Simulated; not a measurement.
# C2HGeSn: results and run times by method

C2HGeSn (SMILES [C]1=[C]2[Ge][SnH]12) has 5 atoms, and is taken here as neutral and with spin multiplicity 2. A run at the r²SCAN-D4/def2-SVP level (91 basis functions) needed 4.5 s, on 2 threads of an Arm Neoverse V2. Every run below took under ten seconds.

Neighbour distances include: Sn–Ge 2.93 Å, Sn–C 2.31 to 2.61 Å, Ge–C 1.87 Å, C–C 1.26 Å. Single points, computed with an electronic-structure code. Settings: unrestricted. Each run used 2 threads of an Arm Neoverse V2.
- r²SCAN-D4 (def2-SVP, 91 functions; no search from other starts; core potential): 4.5 s; energy −2367.67607 hartree
- HF (STO-3G, 56 functions): 5.1 s; energy −8090.23632 hartree

No ratio is drawn from the two times, since the runs differ in settings. ⟨S²⟩ of the unrestricted determinant reaches 1.19, against 0.75 for a pure spin state.

The r²SCAN-D4/def2-SVP run was launched with `dft run input.yaml --threads 2 --pin off --max-ram 4350MiB --events-out events.jsonl --progress --plain --runs-dir runs`.

Times are wall-clock times, each measured once on a shared host, where other jobs can slow it. The times of the program are those of a development build of December 2026. Unless noted, its times include a search for a lower state from other starts. Results belong to these settings; their convergence is not shown here.
